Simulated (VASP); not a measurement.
# What PBE and r²SCAN cost for BH2

The system is a periodic cell of composition BH2. A run at the r²SCAN level (3 atoms, 1×1×1 k mesh) needed 15 min in VASP, with 1 MPI rank on an Intel Xeon Platinum 8488C (Sapphire Rapids).

Starting cell: 3 atoms, edges of 15.000, 15.500 and 16.000 Å, angles of 90°. Relaxations of the atoms, run with VASP 6.6.1. Further output: populations. Settings: plane waves to 450 eV with PAW (B, H); a 1×1×1 k mesh; spin-polarised; symmetry off. Each one ran with 1 MPI rank on an Intel Xeon.

| Method | Gap (eV) | Net moment (μB) | Wall time |
| --- | --- | --- | --- |
| PBE | 1.46 | 1.00 | 74 min |
| PBEsol | 1.32 | 1.00 | 61 min |

No cost ratio is given, because of possibly different numbers of steps.

Cell: 3 atoms, edges of 15.000, 15.500 and 16.000 Å, angles of 90°. Its atoms' positions may differ from those above. Single point with forces, stress and populations, run with VASP 6.6.1. Settings: plane waves to 460 eV with PAW (B, H); a 1×1×1 k mesh; spin-polarised; symmetry off. r²SCAN took 15 min with 1 MPI rank on an Intel Xeon Platinum 8488C (Sapphire Rapids). Result: gap 2.28 eV, largest force 0.029 eV/Å, net moment 1.00 μB.

The time of r²SCAN includes a first step with PBE, which took 5.7 min.

Each step of the r²SCAN run was launched with `mpirun -np 1 vasp_gam > vasp.out`.

Each time is the wall time of a single run on a shared host, where other jobs can slow it. Gaps lie between the cell's highest filled and lowest empty level on the k mesh. Results belong to these settings; their convergence is not shown here.
